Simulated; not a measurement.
# Al2SiNH7: results and run times by method

Al2SiNH7 has 11 atoms, and is taken here as neutral and with spin multiplicity 1. A run at the r²SCAN-D4/def2-SVP level (103 basis functions) needed 1.1 s, on 2 threads of an Intel Xeon 6975P-C (Granite Rapids). Every run below took under ten seconds.

Neighbour distances include: Al–Si 2.66 to 2.71 Å, Al–Al 2.66 Å, Si–N 1.71 Å, Al–N 1.85 Å. Single points, run with an electronic-structure code. Each one ran with 2 threads of an Intel Xeon 6975P-C (Granite Rapids).

| Method | Basis | Energy (hartree) | HOMO–LUMO gap (eV) | Wall time | Notes |
| --- | --- | --- | --- | --- | --- |
| r²SCAN-D4 | def2-SVP (103 functions) | −832.87885 | 2.43 | 1.1 s | no search from other starts |
| HF | STO-3G (39 functions) | −821.36196 | – | 0.12 s |  |

No ratio is drawn from the two times, since the runs differ in settings.

The r²SCAN-D4/def2-SVP run was launched with `dft run input.yaml --threads 2 --pin off --max-ram 4350MiB --events-out events.jsonl --progress --plain --runs-dir runs`.

Each time is the wall time of a single run on a shared host, where other jobs can slow it. The times of the program are those of a development build of December 2026. Unless noted, its times include a search for a lower state from other starts. The results hold for the settings shown, and need not be converged.
